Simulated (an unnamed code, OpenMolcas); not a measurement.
# CH3BN2: results and run times by method

CH3BN2 has 7 atoms, and is taken here as neutral and with spin multiplicity 1. A run at the CCSD(T)/def2-TZVPP level (166 basis functions) took 24 s in the unnamed code, on 2 threads of an Arm Neoverse V1.

Neighbour distances include: C–N 1.30 to 1.41 Å, B–N 1.46 to 1.49 Å, B–C 1.72 Å, N–H 1.02 Å. Single points, run with the unnamed code. Each one ran with 2 threads of an Arm Neoverse V1.

| Method | Basis | Energy (hartree) | Correlation energy (hartree) | HOMO–LUMO gap (eV) | Dipole (D) | Wall time | Notes |
| --- | --- | --- | --- | --- | --- | --- | --- |
| LDA | def2-TZVPP (166 functions) | −172.77531 | – | 4.14 | – | 0.90 s |  |
| revPBE-D4 | def2-TZVPP (166 functions) | −174.27203 | – | 4.32 | – | 1.5 s |  |
| B97M-V | def2-TZVPP (166 functions) | −174.29924 | – | 4.97 | – | 7.0 s |  |
| r²SCAN-D4 | def2-TZVPP (166 functions) | −174.20362 | – | 4.84 | 3.14 | 3.3 s | also forces |
| HSE06-D4 | def2-TZVPP (166 functions) | −174.08886 | – | 5.86 | – | 2.0 s |  |
| PBE0-D4 | def2-TZVPP (166 functions) | −174.09838 | – | 6.65 | – | 1.8 s |  |
| r²SCAN0-D4 | def2-TZVPP (166 functions) | −174.18069 | – | 7.03 | – | 3.0 s |  |
| PBE-QIDH | def2-TZVPP (166 functions) | −174.06522 | – | – | – | 3.3 s | 4 frozen orbitals |
| MP2 | def2-QZVPP (318 functions) | −173.94073 | −0.69530 | – | – | 11 s | 4 frozen orbitals |
| RPA@PBE | def2-TZVPP (166 functions) | −174.23258 | −1.03742 | – | – | 3.0 s | 4 frozen orbitals |
| CCSD(T) | def2-TZVPP (166 functions) | −173.93597 | −0.69873 | – | – | 24 s | 4 frozen orbitals |

On like hardware and at like settings, PBE-QIDH/def2-TZVPP took about 2.2 times as long as revPBE-D4/def2-TZVPP, RPA@PBE/def2-TZVPP about 2.0 times and CCSD(T)/def2-TZVPP about 16 times. No ratio to revPBE-D4/def2-TZVPP is drawn for r²SCAN-D4/def2-TZVPP or MP2/def2-QZVPP, since the runs differ in settings.

Another geometry was used too. Neighbour distances include: C–N 1.30 to 1.38 Å, B–N 1.45 to 1.49 Å, B–C 1.72 Å, N–H 1.01 Å. Single points, run with OpenMolcas 26.06. Each one ran with 1 thread of an Intel Xeon 6975P-C (Granite Rapids).

| Method | Basis | Energy (hartree) | Correlation energy (hartree) | HOMO–LUMO gap (eV) | Dipole (D) | Notes |
| --- | --- | --- | --- | --- | --- | --- |
| SVWN5 | def2-SVP (71 functions) | −172.57923 | – | 3.83 | 3.34 | also forces |
| HF | def2-SVP (71 functions) | −173.03167 | – | 13.45 | 3.53 | also forces |
| PBE0 | def2-SVP (71 functions) | −173.89536 | – | 6.41 | 3.35 | also forces |
| B2PLYP | 6-31+G* (78 functions) | −174.05260 | – | – | – | 4 frozen orbitals |
| MP2 | def2-SVP (71 functions) | −173.56447 | −0.53281 | – | – | 4 frozen orbitals |
| CCSD | ANO-L-MB (23 functions) | −172.96061 | −0.22286 | – | – | 4 frozen orbitals; Cholesky decomposition |

The CCSD(T)/def2-TZVPP run was launched with `dft run in.yaml --threads 2 --pin off --events-out ev --progress --plain --max-ram 4352MiB`.

Times are wall-clock times, each measured once on a shared host, where other jobs can slow it. The times of the unnamed code are those of a development build of December 2026. Unless noted, its times include a search for a lower state from other starts. The results hold for the settings shown, and need not be converged.
